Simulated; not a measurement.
# The cost of calculations on C6H5NO2

C6H5NO2 (SMILES C#CC1=COCC(=O)N1) has 14 atoms, and is taken here as neutral and with spin multiplicity 1. A run at the r²SCAN-D4/def2-SVP level (151 basis functions) finished in 2.1 s, on 4 threads of an Arm Neoverse V2. Every run below took under ten seconds.

Neighbour distances include: C–O 1.21 to 1.42 Å, C–N 1.35 to 1.41 Å, C–C 1.20 to 1.53 Å, N–H 1.01 Å. Single points, computed with an electronic-structure code. Each run used 4 threads of an Arm Neoverse V2.

| Method | Basis | Energy (hartree) | Wall time | Notes |
| --- | --- | --- | --- | --- |
| r²SCAN-D4 | def2-SVP (151 functions) | −436.19987 | 2.1 s | no search from other starts |
| HF | STO-3G (50 functions) | −428.63150 | 0.22 s |  |

No ratio is drawn from the two times, since the runs differ in settings.

The r²SCAN-D4/def2-SVP run was launched with `dft run input.yaml --threads 4 --pin off --max-ram 7830MiB --events-out events.jsonl --progress --plain --runs-dir runs`.

Each time is the wall time of a single run on a host shared with other jobs, which makes it rough. The program was a development build of December 2026, and later builds may differ in speed. Unless noted, its times include a search for a lower state from other starts. Results belong to these settings; their convergence is not shown here.
